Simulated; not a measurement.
# Timings for GaSe: PBE, HSE06 and more

The system is a crystal of composition GaSe. A run at the HSE06 level (8 atoms, 6×6×2 k mesh) took 1.8 min, on 8 threads of an Intel Xeon Platinum 8488C (Sapphire Rapids). Every run below took under five minutes.

Cell: 8 atoms, space group P-6m2, edges of 3.755, 3.755 and 16.068 Å, angles of 90°, 90° and 120°, 24.53 Å³ per atom. Single points with forces, stress and bands on a path, computed with an electronic-structure code. Settings: no spin polarisation. Each one ran with 8 threads of an Intel Xeon Platinum 8488C (Sapphire Rapids).

| Method | Basis | k mesh | Gap (eV) | Pressure (GPa) | Largest force (eV/Å) | Wall time | Notes |
| --- | --- | --- | --- | --- | --- | --- | --- |
| PBE | PAW, 420 eV | 12×12×2 | 0.96 | 3.0 | 0.244 | 9.0 s | also fields on a grid |
| r²SCAN | PAW, 500 eV | 12×12×2 | 1.46 | 0.8 | 0.035 | 10 s | also fields on a grid |
| HSE06 | PAW, 420 eV | 6×6×2 | 1.85 | 1.3 | 0.112 | 1.8 min |  |
| PBE0 | PAW, 420 eV | 6×6×2 | 2.47 | 1.1 | 0.116 | 1.8 min |  |

No ratio to PBE is drawn for r²SCAN, HSE06 or PBE0, since the runs differ in settings.

Starting cell: 8 atoms, space group P-6m2, edges of 3.772, 3.772 and 15.863 Å, angles of 90°, 90° and 120°, 24.44 Å³ per atom. Relaxations of cell and atoms, computed with an electronic-structure code. Settings: a 12×12×2 k mesh; no spin polarisation. Each run used 8 threads of an Intel Xeon Platinum 8488C (Sapphire Rapids).

| Method | Basis | Relaxed volume (Å³/atom) | Gap (eV) | Wall time |
| --- | --- | --- | --- | --- |
| PBE-D4 | PAW, 420 eV | 24.07 | 0.80 | 21 s |
| r²SCAN+rVV10 | PAW, 500 eV | 24.53 | 1.43 | 54 s |

No cost ratio is given, since the runs differ in settings.

The HSE06 run was launched with `dft run input.yaml --threads 8 --pin off --max-ram 12902MiB --backend cpu --events-out ev --progress --plain --runs-dir out`.

Times are wall-clock times, each measured once on a host shared with other jobs, which makes it rough. The times of the program are those of a development build of December 2026. Gaps are read on the k mesh, which can miss the band edges. The results hold for the settings shown, and need not be converged.
